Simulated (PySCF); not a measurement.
# The cost of calculations on C5H11NOSi

C5H11NOSi (SMILES C#CC(C)N(C)[SiH2]O) has 19 atoms, and is taken here as neutral and with spin multiplicity 1. An NMR calculation at the PBE0/pcSseg-1 level (198 basis functions) finished in 27 s in PySCF, on 1 thread of an Arm Neoverse V2.

Neighbour distances include: Si–O 1.63 Å, Si–N 1.72 Å, C–N 1.44 to 1.45 Å, C–C 1.20 to 1.54 Å. NMR calculations, run with PySCF 2.14.0 (with in-house routines). Settings: density fitting. Each run used 1 thread of an Arm Neoverse V2.

| Method | Basis | Mean C shielding (ppm) | Mean H shielding (ppm) | HOMO–LUMO gap (eV) | Wall time | Notes |
| --- | --- | --- | --- | --- | --- | --- |
| BHandHLYP | pcseg-1 (171 functions) | 146.0 | 29.44 | 9.32 | 20 s |  |
| PBE0 | pcSseg-1 (198 functions) | 134.8 | 28.95 | 7.36 | 27 s | continuum solvent, chloroform |

No ratio is drawn from the two times, since the runs differ in settings.

Times are wall-clock times, each measured once on a shared host, where other jobs can slow it. Results belong to these settings; their convergence is not shown here.
